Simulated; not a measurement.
# BNHOClF: results and run times by method

BNHOClF (SMILES O[N]B(F)Cl) has 6 atoms, and is taken here as neutral and with spin multiplicity 2. A run at the r²SCAN-D4/def2-SVP level (79 basis functions) took 7.5 s, on 1 thread of an AMD EPYC (Zen 3). Every run below took under ten seconds.

Neighbour distances include: B–Cl 1.72 Å, N–O 1.34 Å, B–F 1.33 Å, B–N 1.39 Å. Single points, computed with an electronic-structure code. Settings: unrestricted. Each run used 1 thread of an AMD EPYC (Zen 3).

| Method | Basis | Energy (hartree) | Wall time | Notes |
| --- | --- | --- | --- | --- |
| r²SCAN-D4 | def2-SVP (79 functions) | −715.00037 | 7.5 s | no search from other starts |
| HF | STO-3G (30 functions) | −705.20608 | 1.1 s |  |

No ratio is drawn from the two times, since the runs differ in settings.

The r²SCAN-D4/def2-SVP run was launched with `dft run input.yaml --threads 1 --pin off --max-ram 2610MiB --events-out events.jsonl --progress --plain --runs-dir runs`.

Each time is the wall time of a single run on a shared host, where other jobs can slow it. The program was a development build of December 2026, and later builds may differ in speed. Unless noted, its times include a search for a lower state from other starts. The results hold for the settings shown, and need not be converged.
